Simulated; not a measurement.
# C2H7CdNO at 2 levels of theory: results, times and hardware

C2H7CdNO has 12 atoms, and is taken here as neutral and with spin multiplicity 1. A run at the r²SCAN-D4/def2-SVP level (122 basis functions) needed 3.6 s, on 2 threads of an Arm Neoverse V1.

Neighbour distances include: Cd–O 2.03 Å, N–O 1.37 Å, C–N 1.43 Å, Cd–H 1.65 Å. Single points, run with an electronic-structure code. Each one ran with 2 threads of an Arm Neoverse V1.

| Method | Basis | Energy (hartree) | HOMO–LUMO gap (eV) | Wall time | Notes |
| --- | --- | --- | --- | --- | --- |
| r²SCAN-D4 | def2-SVP (122 functions) | −377.81724 | 2.72 | 3.6 s | no search from other starts; core potential |
| HF | STO-3G (54 functions) | −5618.00130 | – | 0.58 s |  |

No cost ratio is given, since the runs differ in settings.

The r²SCAN-D4/def2-SVP run was launched with `dft run input.yaml --threads 2 --pin off --max-ram 5220MiB --events-out events.jsonl --progress --plain --runs-dir runs`.

Each time is the wall time of a single run on a shared host, where other jobs can slow it. The program was a development build of December 2026, and later builds may differ in speed. Unless noted, its times include a search for a lower state from other starts. The results hold for the settings shown, and need not be converged.
